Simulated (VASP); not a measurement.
# Timings for RaCmO3: PBE and r²SCAN

The system is a crystal of composition RaCmO3. A run at the r²SCAN level (5 atoms, 6×6×6 k mesh) needed 19 min in VASP, with 1 MPI rank on an Intel Xeon Platinum 8488C (Sapphire Rapids).

Cell: 5 atoms, space group Pm-3m, edges of 4.448 Å, angles of 90°, 17.60 Å³ per atom. Single point with populations, run with VASP 6.6.1. Settings: plane waves to 600 eV with PAW (Cm, O, Ra_sv); a 4×4×4 k mesh; spin-polarised. PBE took 54 s with 1 MPI rank on an Intel Xeon Platinum 8488C (Sapphire Rapids). Result: no gap, pressure −0.1 GPa, net moment 6.00 μB.

Another cell: 5 atoms, space group Pm-3m, edges of 4.433 Å, angles of 90°, 17.43 Å³ per atom. Single point, run with VASP 6.6.1. Settings: plane waves to 800 eV with PAW (Cm, O, Ra_sv); a 6×6×6 k mesh; no spin polarisation. r²SCAN took 19 min with 1 MPI rank on an Intel Xeon Platinum 8488C (Sapphire Rapids). Result: no gap, pressure −7.4 GPa.

The time of r²SCAN includes a first step with PBE, which took 84 s. A busy host probably lengthened the run of r²SCAN.

Each step of the r²SCAN run was launched with `mpirun -np 1 vasp_std > vasp.out`.

Each time is the wall time of a single run on a shared host, where other jobs can slow it. Some runs may not have reached the lowest state. Results belong to these settings; their convergence is not shown here.
